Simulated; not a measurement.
# Timings for C18H18N2S3: PBE, PBE0 and more

C18H18N2S3 has 41 atoms, and is taken here with a charge of +1 and with spin multiplicity 2. A run at the PBE0-D4/def2-TZVP level (839 basis functions) took 6.0 min, on one NVIDIA H100 GPU and 2 threads of an AMD EPYC 7R13 (Zen 3). Every run below took under ten minutes.

Neighbour distances: C–S 1.75 to 1.76 Å, C–N 1.17 to 1.45 Å, C–C 1.39 to 1.50 Å, C–H 1.09 to 1.11 Å. Single points, computed with an electronic-structure code. Settings: def2-TZVP (839 functions); unrestricted; no search from other starts; density fitting. Hardware for each run: one NVIDIA H100 GPU and 2 threads of an AMD EPYC 7R13 (Zen 3).

| Method | Energy (hartree) | Wall time | Notes |
| --- | --- | --- | --- |
| PBE-D4 | −1999.45502 | 10 s | started from an earlier run |
| PBE0-D4 | −1999.59344 | 6.0 min |  |
| ωB97X-V | −2000.49718 | 22 s | started from an earlier run |

No ratio to PBE-D4 is drawn for PBE0-D4 or ωB97X-V, because of different settings or a start from an earlier run.

The PBE0-D4 run was launched with `dft run in.yaml --threads 2 --pin off --events-out ev --progress --plain --max-ram 32768MiB --backend cuda --devices 0, --max-vram 18GiB`.

Times are wall-clock times, each measured once on a shared host, where other jobs can slow it. Other jobs may have used the GPU too. The times of the program are those of a development build of December 2026. The results hold for the settings shown, and need not be converged.
